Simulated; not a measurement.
# The cost of calculations on C2H6ClGaS

C2H6ClGaS (SMILES [CH3][Ga]([SH])[CH2]Cl) has 11 atoms, and is taken here as neutral and with spin multiplicity 1. A run at the CCSD(T)/def2-SVP level (126 basis functions) finished in 26 s, on 2 threads of an Arm Neoverse V2. Every run below took under a minute.

Neighbour distances include: Ga–S 2.23 Å, Ga–C 1.97 to 1.99 Å, C–Cl 1.83 Å, S–H 1.36 Å. Single points, run with an electronic-structure code. Each run used 2 threads of an Arm Neoverse V2.
- MP2 (def2-TZVPP, 278 functions; 21 frozen orbitals): 12 s; energy −2860.55369 hartree, correlation energy −0.94779 hartree
- CCSD(T) (def2-SVP, 126 functions; 21 frozen orbitals): 26 s; energy −2859.81102 hartree, correlation energy −0.83773 hartree

No cost ratio is given, since the runs differ in settings.

The CCSD(T)/def2-SVP run was launched with `dft run input.yaml --threads 2 --pin off --max-ram 5220MiB --events-out events.jsonl --progress --plain --runs-dir runs`.

Each time is the wall time of a single run on a shared host, where other jobs can slow it. The program was a development build of December 2026, and later builds may differ in speed. Unless noted, its times include a search for a lower state from other starts. Results belong to these settings; their convergence is not shown here.
